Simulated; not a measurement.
# The cost of calculations on VP2O7

The system is a crystal of composition VP2O7. A run at the r²SCAN level (20 atoms, 7×4×5 k mesh) took 7.2 min, on 4 threads of an Arm Neoverse V1.

Cell: 20 atoms, space group P2_1, edges of 4.772, 7.871 and 6.862 Å, angles of 90°, 106.1° and 90°, 12.38 Å³ per atom. Single points with forces, stress, populations and field gradients, run with an electronic-structure code. Settings: a 7×4×5 k mesh; spin-polarised. Each one ran with 4 threads of an Arm Neoverse V1.

| Method | Basis | Gap (eV) | Pressure (GPa) | Largest force (eV/Å) | Net moment (μB) | Wall time | Notes |
| --- | --- | --- | --- | --- | --- | --- | --- |
| PBE+U | PAW, 420 eV | 2.02 | 4.8 | 0.360 | 0.00 | 13 min | U = 4.1 eV on V |
| r²SCAN | PAW, 500 eV | 0.63 | −1.6 | 0.593 | 2.00 | 7.2 min | also fields on a grid |

No ratio is drawn from the two times, since the runs differ in settings.

The r²SCAN run was launched with `dft run input.yaml --threads 4 --pin off --max-ram 8192MiB --backend cpu --events-out ev --progress --plain --runs-dir out`.

Times are wall-clock times, each measured once on a shared host, where other jobs can slow it. The program was a development build of December 2026, and later builds may differ in speed. With spin, its times can include a search for a lower state. Gaps are read on the k mesh, which can miss the band edges. Results belong to these settings; their convergence is not shown here.
